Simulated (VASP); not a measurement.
Here is a VASP 6.6.1 calculation.

INCAR

```
PREC = Accurate ; ENCUT = 500
EDIFF = 1E-8 ; ISMEAR = -1
SIGMA = 0.15 ; LREAL = F
LASPH = T ; NELM = 120
ALGO = Normal ; ISIF = 3
LWAVE = F ; LCHARG = F
GGA = PS ; IBRION = 6
NFREE = 2 ; POTIM = 0.015
NSW = 1 ; GGA_COMPAT = F
```

KPOINTS

```
Automatic mesh
0
Gamma
  20 20 20
```

Contents of POSCAR:

```
Au
1.0
    0.0000000000      1.9943825264      1.9943825264
    1.9943825264      0.0000000000      1.9943825264
    1.9943825264      1.9943825264      0.0000000000
Au
1
Direct
    0.0000000000      0.0000000000      0.0000000000
```

Potentials or basis: VASP PAW PBE potentials, release 64 (Au).

The run is started by

```sh
$ cat potpaw_PBE.64/Au/POTCAR > POTCAR
$ mpirun -np 1 vasp_std > vasp.out
```

Task: Predict the elastic constants C11, C12, C44.

Result: 282, 242, 59 GPa.

Task: Estimate the Voigt bulk modulus.

Result: 255 GPa.

Clamped-ion elastic tensor (GPa):
```
282 242 242   0   0   0
242 282 242   0   0   0
242 242 282   0   0   0
  0   0   0  59   0   0
  0   0   0   0  59   0
  0   0   0   0   0  59
```

Pressure term: the cell is under a pressure of 14.7 GPa, the mean of the first three numbers on OUTCAR's first "in kB" line. VASP's IBRION = 6 tables leave the pressure out of the nine constants of the upper-left block (C11, C12, …, C33). This is a convention, and it matters only for a stressed cell: the moduli and the test of stability need the slopes of stress against strain, which include it. So 14.7 GPa was added to those nine, and the others, such as C44, are unchanged. That makes C11 282 GPa in place of 267, and the Voigt bulk modulus 255 GPa in place of 241.

Caveat: the cell is under stress, which shifts elastic constants; the PAW data sets were made with another functional, which shifts forces and pressure a little.

The PBEsol elastic-constant run behind this needed 26 min on one MPI rank of Intel Xeon 8259CL. The host was shared with other jobs, which can slow a run.
